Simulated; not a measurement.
# What PBE and MP2 cost for C3H13HfN3O

C3H13HfN3O has 21 atoms, and is taken here with a charge of +1 and with spin multiplicity 2. A run at the MP2/def2-QZVPP level (870 basis functions) finished in 97 s, on one NVIDIA H100 GPU and 4 threads of an AMD EPYC 7R13 (Zen 3). Every run below took under five minutes.

Neighbour distances include: Hf–O 1.95 Å, Hf–N 2.04 to 2.05 Å, Hf–C 3.13 Å, C–N 1.45 Å. Single points, computed with an electronic-structure code. Settings: unrestricted; core potential. Each run used one NVIDIA H100 GPU and 4 threads of an AMD EPYC 7R13 (Zen 3).

| Method | Basis | Energy (hartree) | Correlation energy (hartree) | Wall time | Notes |
| --- | --- | --- | --- | --- | --- |
| PBE-D4 | def2-TZVPP (455 functions) | −409.27750 | – | 42 s |  |
| r²SCAN-D4 | def2-TZVPP (455 functions) | −409.51100 | – | 41 s |  |
| B3LYP-D4 | def2-TZVPP (455 functions) | −409.73404 | – | 29 s |  |
| PBE0-D4 | def2-TZVPP (455 functions) | −409.25293 | – | 24 s |  |
| ωB97M-V | def2-TZVPP (455 functions) | −409.41759 | – | 47 s |  |
| B2PLYP | def2-TZVPP (455 functions) | −409.26886 | – | 23 s | 7 frozen orbitals |
| MP2 | def2-TZVPP (455 functions) | −408.60831 | −1.68957 | 27 s | 7 frozen orbitals |
| MP2 | def2-QZVPP (870 functions) | −408.76862 | −1.83222 | 97 s | 7 frozen orbitals |

No ratio to PBE-D4/def2-TZVPP is drawn for the higher levels, because of different settings or searches for a lower state.

The MP2/def2-QZVPP run was launched with `dft run in.yaml --threads 4 --pin off --events-out ev --progress --plain --max-ram 66560MiB --backend cuda --devices 0, --max-vram 37GiB`.

Times are wall-clock times, each measured once on a shared host, where other jobs can slow it. Other jobs may have used the GPU too. The program was a development build of December 2026, and later builds may differ in speed. Unless noted, its times include a search for a lower state from other starts. Results belong to these settings; their convergence is not shown here.
